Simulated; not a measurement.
# What PBE and PBE0 cost for C8H21GeN3

C8H21GeN3 has 33 atoms, and is taken here as neutral and with spin multiplicity 3, which need not be its ground state. A run at the PBE0-D4/def2-SVP level (291 basis functions) needed 20 s, on 4 threads of an Arm Neoverse V2. Every run below took under a minute.

Neighbour distances include: Ge–N 1.84 to 1.86 Å, Ge–C 1.96 Å, C–N 1.45 to 1.46 Å, C–C 1.35 to 1.53 Å. Single points, computed with an electronic-structure code. Settings: def2-SVP (291 functions); unrestricted; no search from other starts. Each one ran with 4 threads of an Arm Neoverse V2.

| Method | Energy (hartree) | Wall time | Notes |
| --- | --- | --- | --- |
| PBE-D4 | −2557.06626 | 15 s | started from an earlier run |
| r²SCAN-D4 | −2557.71111 | 26 s | started from an earlier run |
| PBE0-D4 | −2557.19197 | 20 s |  |

No ratio to PBE-D4 is drawn for r²SCAN-D4 or PBE0-D4, because of different settings or a start from an earlier run.

The PBE0-D4 run was launched with `dft run in.yaml --threads 4 --pin off --events-out ev --progress --plain --max-ram 6963MiB`.

Times are wall-clock times, each measured once on a host shared with other jobs, which makes it rough. The program was a development build of December 2026, and later builds may differ in speed. Results belong to these settings; their convergence is not shown here.
